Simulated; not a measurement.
# The cost of calculations on AlGe23H32

AlGe23H32 has 56 atoms, and is taken here as neutral and with spin multiplicity 2. A run at the RPA@PBE0/6-31G* level (818 basis functions) finished in 44 s, on one NVIDIA H100 GPU and 11 threads of an AMD EPYC 7R13 (Zen 3). Every run below took under a minute.

Neighbour distances: Ge–Ge 2.45 to 2.50 Å, Al–Ge 2.47 to 2.55 Å, Ge–H 1.56 to 1.57 Å. Single points, computed with an electronic-structure code. Settings: unrestricted; no search from other starts; density fitting. Each one ran with one NVIDIA H100 GPU and 11 threads of an AMD EPYC 7R13 (Zen 3).
- PBE-D4 (def2-SVP, 914 functions; started from an earlier run; also forces): 20 s; energy −48019.91612 hartree, dipole 1.01 D
- r²SCAN-D4 (def2-SVP, 914 functions; started from an earlier run): 27 s; energy −48027.16017 hartree
- HF (STO-3G, 455 functions): 21 s; energy −47449.22635 hartree
- B3LYP-D4 (def2-SVP, 914 functions; started from an earlier run; also forces): 54 s; energy −48028.42912 hartree, dipole 1.05 D
- PBE0-D4 (def2-SVP, 914 functions; started from an earlier run): 34 s; energy −48021.23348 hartree
- RPA@PBE0 (6-31G*, 818 functions; 327 frozen orbitals): 44 s; energy −47990.67369 hartree, correlation energy −3.24473 hartree

No ratio to PBE-D4/def2-SVP is drawn for the higher levels, because of different settings or a start from an earlier run.

The RPA@PBE0/6-31G* run was launched with `dft run in.yaml --threads 11 --pin off --events-out ev --progress --plain --max-ram 174080MiB --backend cuda --devices 0, --max-vram 75GiB`.

Times are wall-clock times, each measured once on a shared host, where other jobs can slow it. The times of the program are those of a development build of December 2026. Results belong to these settings; their convergence is not shown here.
